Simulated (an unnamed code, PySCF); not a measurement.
Timings for C5H5F: PBE, CCSD(T) and more

C5H5F (SMILES C=CC#CCF) has 11 atoms, and is taken here as neutral and with spin multiplicity 1. A run at the CCSD(T)/def2-TZVPP level (256 basis functions) finished in 2.8 min in the unnamed code, on 4 threads of an Arm Neoverse V1.

Neighbour distances: C–F 1.38 Å, C–C 1.21 to 1.45 Å, C–H 1.08 to 1.10 Å. Single points, computed with the unnamed code. Hardware for each run: 4 threads of an Arm Neoverse V1.

Method     Basis                       Energy (hartree)  Correlation energy (hartree)  HOMO–LUMO gap (eV)  Dipole (D)  Wall time  Notes
PBE-D4     def2-TZVPP (256 functions)  −293.05809        –                             4.13                1.76        2.3 s      also forces
r²SCAN-D4  def2-TZVPP (256 functions)  −293.24252        –                             4.47                1.84        3.9 s      also forces
B3LYP-D4   def2-TZVPP (256 functions)  −293.42354        –                             5.69                1.93        3.7 s      also forces
PBE0-D4    def2-TZVPP (256 functions)  −293.07188        –                             6.11                –           2.4 s
ωB97X-V    def2-TZVPP (256 functions)  −293.30651        –                             10.48               –           6.5 s
B2PLYP     def2-TZVPP (256 functions)  −293.17763        –                             –                   –           5.5 s      6 frozen orbitals
MP2        def2-QZVPP (492 functions)  −292.83124        −1.10433                      –                   –           22 s       6 frozen orbitals
CCSD(T)    def2-TZVPP (256 functions)  −292.82128        −1.10679                      –                   –           2.8 min    6 frozen orbitals

At the same numerical settings on the same kind of machine, r²SCAN-D4/def2-TZVPP took about 1.7 times as long as PBE-D4/def2-TZVPP, and B3LYP-D4/def2-TZVPP about 1.6 times. No ratio to PBE-D4/def2-TZVPP is drawn for the other higher levels, since the runs differ in settings.

Another geometry was used too. Neighbour distances: C–F 1.37 Å, C–C 1.22 to 1.46 Å, C–H 1.09 to 1.10 Å. NMR calculations, run with PySCF 2.14.0 (with in-house routines). Settings: pcSseg-2 (286 functions); density fitting. Hardware for each run: 1 thread of an Arm Neoverse V1.

Method  Mean C shielding (ppm)  Mean H shielding (ppm)  HOMO–LUMO gap (eV)
PBE     72.3                    25.51                   4.05
PBE0    77.3                    25.65                   6.00

The CCSD(T)/def2-TZVPP run was launched with:
    dft run in.yaml --threads 4 --pin off --events-out ev --progress --plain --max-ram 10444MiB

Times are wall-clock times, each measured once on a host shared with other jobs, which makes it rough. The unnamed code was a development build of December 2026, and later builds may differ in speed. Unless noted, its times include a search for a lower state from other starts. The results hold for the settings shown, and need not be converged.
